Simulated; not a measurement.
# How long does B3LYP take for Si4N4O2?

Si4N4O2 has 10 atoms, and is taken here as neutral and with spin multiplicity 1. A run at the B3LYP-D4/def2-TZVP level (334 basis functions) finished in 13 s, on 4 threads of an Arm Neoverse V1, building on an earlier run. Every run below took under a minute.

Neighbour distances: Si–Si 2.73 Å, Si–O 1.53 to 1.76 Å, Si–N 1.60 to 1.73 Å. Single points, run with an electronic-structure code. Settings: def2-TZVP (334 functions); no search from other starts; started from an earlier run. Each one ran with 4 threads of an Arm Neoverse V1.
- BLYP-D4: 6.5 s; energy −1527.64466 hartree
- PBE-D4 (also forces): 7.5 s; energy −1526.67913 hartree, dipole 4.12 D
- r²SCAN-D4: 15 s; energy −1527.34769 hartree, HOMO–LUMO gap 0.07 eV
- B3LYP-D4: 13 s; energy −1527.70123 hartree, HOMO–LUMO gap 0.78 eV
- PBE0-D4: 19 s; energy −1526.71163 hartree, HOMO–LUMO gap 0.92 eV

No ratio to PBE-D4 is drawn for r²SCAN-D4, B3LYP-D4 or PBE0-D4, since the runs differ in settings.

The B3LYP-D4 run was launched with `dft run in.yaml --threads 4 --pin off --events-out ev --progress --plain --max-ram 4787MiB`.

Times are wall-clock times, each measured once on a shared host, where other jobs can slow it. The program was a development build of December 2026, and later builds may differ in speed. The results hold for the settings shown, and need not be converged.
